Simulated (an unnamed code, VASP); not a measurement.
# How long does r²SCAN take for NaAlBr4?

The system is a crystal of composition NaAlBr4. A relaxation of cell and atoms at the r²SCAN+rVV10 level (6 atoms, 6×6×6 k mesh) finished in 1.8 min in the unnamed code, on 2 threads of an Arm Neoverse V1.

Starting cell: 6 atoms, space group R-3m, edges of 7.306 Å, angles of 41.8°, 26.09 Å³ per atom. Relaxation of cell and atoms, computed with the unnamed code. Settings: plane waves to 500 eV with PAW; a 6×6×6 k mesh; no spin polarisation. r²SCAN+rVV10 took 1.8 min on 2 threads of an Arm Neoverse V1. Result: relaxed volume 26.21 Å³/atom, gap 1.41 eV.

The cell is the same as at the start above. Single point with forces, stress and fields on a grid, run with VASP 6.6.1. Settings: plane waves to 500 eV with PAW (Al, Br, Na_pv); a 6×6×6 k mesh; no spin polarisation; PBEsol. Result: gap 0.75 eV, pressure 0.0 GPa.

The r²SCAN+rVV10 run was launched with `dft run input.yaml --threads 2 --pin off --max-ram 2211MiB --backend cpu --events-out ev --progress --plain --runs-dir out`.

Times are wall-clock times, each measured once on a shared host, where other jobs can slow it. The unnamed code was a development build of December 2026, and later builds may differ in speed. Gaps are read on the k mesh, which can miss the band edges. Results belong to these settings; their convergence is not shown here.
